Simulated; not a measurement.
# C3H2F2O at 2 levels of theory: results, times and hardware

C3H2F2O (SMILES O=C=C(F)CF) has 8 atoms, and is taken here as neutral and with spin multiplicity 1. A run at the r²SCAN-D4/def2-SVP level (94 basis functions) took 1.6 s, on 2 threads of an Arm Neoverse V1. Every run below took under ten seconds.

Neighbour distances: C–F 1.36 to 1.38 Å, C–O 1.16 Å, C–C 1.31 to 1.50 Å, C–H 1.09 Å. Single points, run with an electronic-structure code. Each one ran with 2 threads of an Arm Neoverse V1.
- r²SCAN-D4 (def2-SVP, 94 functions; no search from other starts): 1.6 s; energy −389.86763 hartree
- HF (STO-3G, 32 functions): 0.14 s; energy −383.19445 hartree

No ratio is drawn from the two times, since the runs differ in settings.

The r²SCAN-D4/def2-SVP run was launched with `dft run input.yaml --threads 2 --pin off --max-ram 4350MiB --events-out events.jsonl --progress --plain --runs-dir runs`.

Times are wall-clock times, each measured once on a host shared with other jobs, which makes it rough. The times of the program are those of a development build of December 2026. Unless noted, its times include a search for a lower state from other starts. The results hold for the settings shown, and need not be converged.
